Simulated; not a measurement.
# How long does r²SCAN take for CH9NSbSi?

CH9NSbSi (SMILES [CH3][SbH2+][SiH2]N) has 13 atoms, and is taken here with a charge of +1 and with spin multiplicity 1. A run at the r²SCAN-D4/def2-SVP level (117 basis functions) finished in 1.9 s, on 2 threads of an Arm Neoverse V2. Every run below took under ten seconds.

Neighbour distances include: Si–Sb 2.73 Å, C–Sb 2.14 Å, Si–N 1.69 Å, Sb–H 1.66 Å. Single points, computed with an electronic-structure code. Each one ran with 2 threads of an Arm Neoverse V2.
- r²SCAN-D4 (def2-SVP, 117 functions; no search from other starts; core potential): 1.9 s; energy −627.60456 hartree
- HF (STO-3G, 55 functions): 0.34 s; energy −6633.24058 hartree

No cost ratio is given, since the runs differ in settings.

The r²SCAN-D4/def2-SVP run was launched with `dft run input.yaml --threads 2 --pin off --max-ram 4350MiB --events-out events.jsonl --progress --plain --runs-dir runs`.

Times are wall-clock times, each measured once on a host shared with other jobs, which makes it rough. The times of the program are those of a development build of December 2026. Unless noted, its times include a search for a lower state from other starts. Results belong to these settings; their convergence is not shown here.
